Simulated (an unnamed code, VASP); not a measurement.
# How long does HSE06 take for YTiO3?

The system is a crystal of composition YTiO3. A run at the HSE06 level (5 atoms, 5×5×5 k mesh) finished in 55 min in VASP, with 4 MPI ranks on an Intel Xeon Platinum 8559C (Emerald Rapids).

Starting cell: 5 atoms, space group Pm-3m, edges of 3.857 Å, angles of 90°, 11.48 Å³ per atom. Relaxation of cell and atoms, computed with the unnamed code. Further output: populations. Settings: plane waves to 500 eV with PAW; a 10×10×10 k mesh; spin-polarised; r²SCAN. Result: relaxed volume 11.49 Å³/atom, no gap.

Another cell: 5 atoms, space group Pm-3m, edges of 3.772 Å, angles of 90°, 10.74 Å³ per atom. Single point with populations and fields on a grid, computed with VASP 6.6.1. Settings: plane waves to 520 eV with PAW (O, Ti_sv, Y_sv); a 5×5×5 k mesh; spin-polarised. HSE06 took 55 min with 4 MPI ranks on an Intel Xeon Platinum 8559C (Emerald Rapids). Result: no gap, pressure 15.2 GPa, net moment 0.82 μB.

The time of HSE06 includes a first step with PBE, which took 16 s.

Each step of the HSE06 run was launched with `mpirun -np 4 vasp_std > vasp.out`.

Each time is the wall time of a single run on a host shared with other jobs, which makes it rough. The unnamed code was a development build of December 2026. Some runs may not have reached the lowest state. Results belong to these settings; their convergence is not shown here.
